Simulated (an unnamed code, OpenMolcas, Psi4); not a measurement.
SiPH4Cl at 14 levels of theory: results, times and hardware

SiPH4Cl has 7 atoms, and is taken here with a charge of +1 and with spin multiplicity 2. A run at the CCSD(T)/def2-TZVPP level (182 basis functions) took 2.5 min in the unnamed code, on 2 threads of an Arm Neoverse V1.

Neighbour distances: Si–Cl 2.06 Å, Si–P 2.25 Å, P–H 1.42 Å, Si–H 1.48 Å. Single points, computed with the unnamed code. Settings: unrestricted. Hardware for each run: 2 threads of an Arm Neoverse V1.

Method     Basis                       Energy (hartree)  Correlation energy (hartree)  Wall time  Notes
PBE-D4     def2-TZVPP (182 functions)  −1092.67663       –                             8.0 s
r²SCAN-D4  def2-TZVPP (182 functions)  −1093.08833       –                             17 s
B3LYP-D4   def2-TZVPP (182 functions)  −1093.23492       –                             12 s
PBE0-D4    def2-TZVPP (182 functions)  −1092.76725       –                             11 s
ωB97M-V    def2-TZVPP (182 functions)  −1093.08567       –                             28 s
B2PLYP     def2-TZVPP (182 functions)  −1092.78599       –                             11 s       15 frozen orbitals
MP2        def2-QZVPP (330 functions)  −1091.75866       −0.47447                      35 s       15 frozen orbitals
CCSD(T)    def2-TZVPP (182 functions)  −1091.76456       −0.51239                      2.5 min    15 frozen orbitals

No ratio to PBE-D4/def2-TZVPP is drawn for the higher levels, because of different settings or searches for a lower state.

Another geometry was used too. Neighbour distances: Si–Cl 1.96 Å, Si–P 2.42 Å, P–H 1.39 Å, Si–H 1.46 Å. Single points with forces, run with OpenMolcas 26.06. Settings: unrestricted. Hardware for each run: 1 thread of an Arm Neoverse V1.

Method  Basis                    Energy (hartree)  Notes
KT2     pc-1 (74 functions)      −1101.91303       RICD fitting
r²SCAN  3-21G (47 functions)     −1087.45681
HF      def2-SVP (74 functions)  −1090.90229
PBE0    def2-SVP (74 functions)  −1092.40450

The geometry is the same as just above. Single points, run with Psi4 1.11. Settings: aug-cc-pVDZ (117 functions); unrestricted.

Method  Energy (hartree)  Correlation energy (hartree)  Hardware                                             Notes
HSE06   −1092.80511       –                             1 thread, AMD EPYC 9R45 (Zen 5)                      also forces
CCSD    −1091.65414       −0.39776                      1 thread, Intel Xeon Platinum 8259CL (Cascade Lake)  15 frozen orbitals

The CCSD(T)/def2-TZVPP run was launched with:
    dft run in.yaml --threads 2 --pin off --events-out ev --progress --plain --max-ram 4352MiB

Times are wall-clock times, each measured once on a host shared with other jobs, which makes it rough. The unnamed code was a development build of December 2026, and later builds may differ in speed. Unless noted, its times include a search for a lower state from other starts. Results belong to these settings; their convergence is not shown here.
